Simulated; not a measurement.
# Si3H4: results and run times by method

Si3H4 (SMILES [SiH]=[SiH][SiH2+]) has 7 atoms, and is taken here with a charge of +1 and with spin multiplicity 2. A run at the r²SCAN-D4/def2-SVP level (74 basis functions) needed 3.3 s, on 1 thread of an Intel Xeon Platinum 8375C (Ice Lake).

Neighbour distances: Si–Si 2.28 to 2.30 Å, Si–H 1.46 to 1.50 Å. Single points, run with an electronic-structure code. Settings: unrestricted. Each run used 1 thread of an Intel Xeon Platinum 8375C (Ice Lake).
- r²SCAN-D4 (def2-SVP, 74 functions; no search from other starts): 3.3 s; energy −870.10518 hartree
- HF (STO-3G, 31 functions): 0.82 s; energy −858.84487 hartree

No cost ratio is given, since the runs differ in settings. ⟨S²⟩ of the unrestricted determinant reaches 1.06, against 0.75 for a pure spin state.

The r²SCAN-D4/def2-SVP run was launched with `dft run input.yaml --threads 1 --pin off --max-ram 2610MiB --events-out events.jsonl --progress --plain --runs-dir runs`.

Times are wall-clock times, each measured once on a shared host, where other jobs can slow it. The times of the program are those of a development build of December 2026. Unless noted, its times include a search for a lower state from other starts. The results hold for the settings shown, and need not be converged.
